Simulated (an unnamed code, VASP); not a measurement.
# Rb3AsF6 at 2 levels of theory: results, times and hardware

The system is a crystal of composition Rb3AsF6. A relaxation of cell and atoms at the r²SCAN+rVV10 level (10 atoms, 4×4×4 k mesh) needed 3.6 min in the unnamed code, on 4 threads of an Arm Neoverse N1.

Starting cell: 10 atoms, space group C2, edges of 6.512, 6.512 and 6.825 Å, angles of 100.9°, 100.9° and 115.5°, 24.42 Å³ per atom. Relaxation of cell and atoms, computed with the unnamed code. Settings: plane waves to 500 eV with PAW; a 4×4×4 k mesh; no spin polarisation. r²SCAN+rVV10 took 3.6 min on 4 threads of an Arm Neoverse N1. Result: relaxed volume 24.43 Å³/atom, gap 4.98 eV.

The cell is the same as at the start above. Single point with forces and stress, computed with VASP 6.6.1. Settings: plane waves to 600 eV with PAW (As, F, Rb_sv); a 4×4×4 k mesh; no spin polarisation; PBEsol. Result: gap 4.64 eV, pressure 0.0 GPa, largest force 0.199 eV/Å.

The r²SCAN+rVV10 run was launched with `dft run input.yaml --threads 4 --pin off --max-ram 4608MiB --backend cpu --events-out ev --progress --plain --runs-dir out`.

Each time is the wall time of a single run on a host shared with other jobs, which makes it rough. The unnamed code was a development build of December 2026, and later builds may differ in speed. Gaps are read on the k mesh, which can miss the band edges. The results hold for the settings shown, and need not be converged.
